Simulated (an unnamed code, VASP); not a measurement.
# How long does HSE06 take for Pt2Te4?

The system is a slab of composition Pt2Te4. A run at the HSE06 level (6 atoms, 4×4×1 k mesh) needed 14 min in VASP, with 1 MPI rank on an Intel Xeon Platinum 8259CL (Cascade Lake).

Starting cell: 6 atoms, edges of 4.009, 4.009 and 41.631 Å, angles of 90°, 90° and 120°. Relaxations of the atoms and part of the cell, computed with the unnamed code. Settings: a 12×12×1 k mesh; no spin polarisation. Hardware for each run: 2 threads of an AMD EPYC 9R45 (Zen 5).

| Method | Basis | Gap (eV) | Notes |
| --- | --- | --- | --- |
| LDA | PAW, 420 eV | none | also fields on a grid |
| PBE | PAW, 420 eV | none | also fields on a grid |
| r²SCAN | PAW, 500 eV | none |  |

No ratio to PBE is drawn for r²SCAN, since the runs differ in settings.

Another structure of this composition: 6 atoms, edges of 4.046, 4.046 and 23.818 Å, angles of 90°, 90° and 120°. Single point with forces and stress, computed with VASP 6.6.1. Settings: plane waves to 400 eV with PAW (Pt, Te); a 4×4×1 k mesh; no spin polarisation. HSE06 took 14 min with 1 MPI rank on an Intel Xeon Platinum 8259CL (Cascade Lake). Result: no gap, largest force 0.103 eV/Å.

The time of HSE06 includes a first step with PBE, which took 48 s.

Each step of the HSE06 run was launched with `mpirun -np 1 vasp_std > vasp.out`.

Each time is the wall time of a single run on a shared host, where other jobs can slow it. Results belong to these settings; their convergence is not shown here.
